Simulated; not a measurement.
Timings for Li2O4: PBE, B3LYP and more

Li2O4 has 6 atoms, and is taken here as neutral and with spin multiplicity 1. A geometry optimisation at the B3LYP-D4/def2-TZVPP level (162 basis functions) took 12 s, on 4 threads of an Arm Neoverse V2.

Neighbour distances at the start: O–O 1.36 Å, Li–O 1.91 Å, Li–Li 2.71 Å. Geometry optimisations, computed with an electronic-structure code.

Method     Basis                       Energy (hartree)  Dipole (D)  Wall time  Hardware
PBE-D4     def2-SVP (74 functions)     −315.29387        0.00        12 s       2 threads, Intel Xeon at 2.5 GHz (Skylake/Cascade Lake)
r²SCAN-D4  def2-TZVPP (162 functions)  −315.83771        0.00        18 s       4 threads, Arm Neoverse V2
HF         6-31G* (90 functions)       −314.17047        3.45        64 s       2 threads, Intel Xeon at 2.5 GHz (Skylake/Cascade Lake)
B3LYP-D4   def2-TZVPP (162 functions)  −315.99026        0.00        12 s       4 threads, Arm Neoverse V2
PBE0-D4    def2-TZVPP (162 functions)  −315.61137        0.00        8.1 s      4 threads, Intel Xeon Platinum 8488C (Sapphire Rapids)

No ratio to PBE-D4/def2-SVP is drawn for r²SCAN-D4/def2-TZVPP, B3LYP-D4/def2-TZVPP or PBE0-D4/def2-TZVPP, since the runs differ in hardware and settings.

The B3LYP-D4/def2-TZVPP run was launched with:
    dft run input.yaml --threads 4 --pin off --max-ram 10240MiB --backend cpu --events-out ev --progress --plain --runs-dir out

Each time is the wall time of a single run on a host shared with other jobs, which makes it rough. The program was a development build of December 2026, and later builds may differ in speed. Unless noted, its times include a search for a lower state from other starts. The results hold for the settings shown, and need not be converged.
